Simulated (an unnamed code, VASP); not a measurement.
# GaSb: results and run times by method

The system is a crystal of composition GaSb. A run at the HSE06 level (4 atoms, 6×6×4 k mesh) took 63 s in the unnamed code, on one NVIDIA H100 GPU and 2 threads of an AMD EPYC 7R13 (Zen 3).

Cell: 4 atoms, space group P6_3mc, edges of 4.324, 4.324 and 7.120 Å, angles of 90°, 90° and 120°, 28.82 Å³ per atom. Single points with forces and stress, computed with the unnamed code. Settings: no spin polarisation.

| Method | Basis | k mesh | Gap (eV) | Pressure (GPa) | Wall time | Hardware | Notes |
| --- | --- | --- | --- | --- | --- | --- | --- |
| PBE | PAW, 420 eV | 12×12×4 | none | 1.9 | 8.4 s | 2 threads, AMD EPYC 7R13 (Zen 3) | also bands on a path and fields on a grid |
| r²SCAN | PAW, 500 eV | 6×6×4 | 0.41 | 0.0 | 15 s | 2 threads, Arm Neoverse N1 |  |
| HSE06 | PAW, 420 eV | 6×6×4 | 0.70 | 0.2 | 63 s | 1 × NVIDIA H100 + 2 threads, AMD EPYC 7R13 (Zen 3) | also bands on a path and fields on a grid |
| PBE0 | PAW, 420 eV | 6×6×4 | 1.29 | 0.0 | 6.9 min | 2 threads, Arm Neoverse N1 | also bands on a path |

No ratio to PBE is drawn for r²SCAN, HSE06 or PBE0, since the runs differ in hardware and settings.

The starting cell is the same as above. Relaxation of cell and atoms, run with the unnamed code. Settings: plane waves to 420 eV with PAW; a 6×6×2 k mesh; no spin polarisation. HSE06 took 5.9 min on 2 threads of an Arm Neoverse N1. Result: relaxed volume 28.88 Å³/atom, gap 0.67 eV.

Another cell: 4 atoms, space group P6_3mc, edges of 4.321, 4.321 and 7.133 Å, angles of 90°, 90° and 120°, 28.83 Å³ per atom. Single points with forces and stress, computed with VASP 6.6.1. Settings: no spin polarisation.

| Method | Basis | k mesh | Gap (eV) | Pressure (GPa) | Largest force (eV/Å) |
| --- | --- | --- | --- | --- | --- |
| LDA | PAW (Ga_d, Sb), 520 eV | 6×6×4 | none | −1.9 | 0.011 |
| r²SCAN | PAW (Ga_d, Sb), 520 eV | 5×5×3 | 0.38 | 0.1 | 0.005 |
| HSE06 | PAW (Ga_d, Sb), 400 eV | 3×3×2 | 0.86 | −0.1 | 0.013 |

Starting cell: 4 atoms, space group P6_3mc, edges of 4.384, 4.384 and 7.216 Å, angles of 90°, 90° and 120°, 30.03 Å³ per atom. Relaxations of cell and atoms, run with the unnamed code. Settings: a 6×6×4 k mesh; no spin polarisation. Each one ran with 2 threads of an Arm Neoverse N1.

| Method | Basis | Relaxed volume (Å³/atom) | Gap (eV) | Wall time |
| --- | --- | --- | --- | --- |
| PBEsol | PAW, 420 eV | 28.53 | none | 29 s |
| r²SCAN | PAW, 500 eV | 28.82 | 0.41 | 70 s |

No cost ratio is given, since the runs differ in settings.

The r²SCAN (unnamed code, relaxation) run was launched with `dft run input.yaml --threads 2 --pin off --max-ram 2211MiB --backend cpu --events-out ev --progress --plain --runs-dir out`.

Each time is the wall time of a single run on a host shared with other jobs, which makes it rough. Other jobs may have used the GPU too. The unnamed code was a development build of December 2026, and later builds may differ in speed. Gaps are read on the k mesh, which can miss the band edges. Results belong to these settings; their convergence is not shown here.
